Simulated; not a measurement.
# The cost of calculations on LiLa2Ge2

The system is a crystal of composition LiLa2Ge2. A relaxation of cell and atoms at the r²SCAN level (10 atoms, 6×6×8 k mesh) finished in 3.9 min, on 4 threads of an Intel Xeon at 2.7 GHz. Every run below took under five minutes.

Starting cell: 10 atoms, space group P4/mbm, edges of 7.643, 7.643 and 4.375 Å, angles of 90°, 25.55 Å³ per atom. Relaxations of cell and atoms, computed with an electronic-structure code. Settings: a 6×6×8 k mesh; no spin polarisation. Each run used 4 threads of an Intel Xeon at 2.7 GHz.

| Method | Basis | Relaxed volume (Å³/atom) | Gap (eV) | Wall time | Notes |
| --- | --- | --- | --- | --- | --- |
| PBE | PAW, 420 eV | 26.13 | none | 2.4 min | also fields on a grid |
| PBEsol | PAW, 420 eV | 25.08 | none | 2.7 min | also fields on a grid |
| r²SCAN | PAW, 500 eV | 26.17 | none | 3.9 min |  |

No ratio to PBE is drawn for r²SCAN, since the runs differ in settings.

The r²SCAN run was launched with `dft run input.yaml --threads 4 --pin off --max-ram 10240MiB --backend cpu --events-out ev --progress --plain --runs-dir out`.

Each time is the wall time of a single run on a host shared with other jobs, which makes it rough. The program was a development build of December 2026, and later builds may differ in speed. The results hold for the settings shown, and need not be converged.
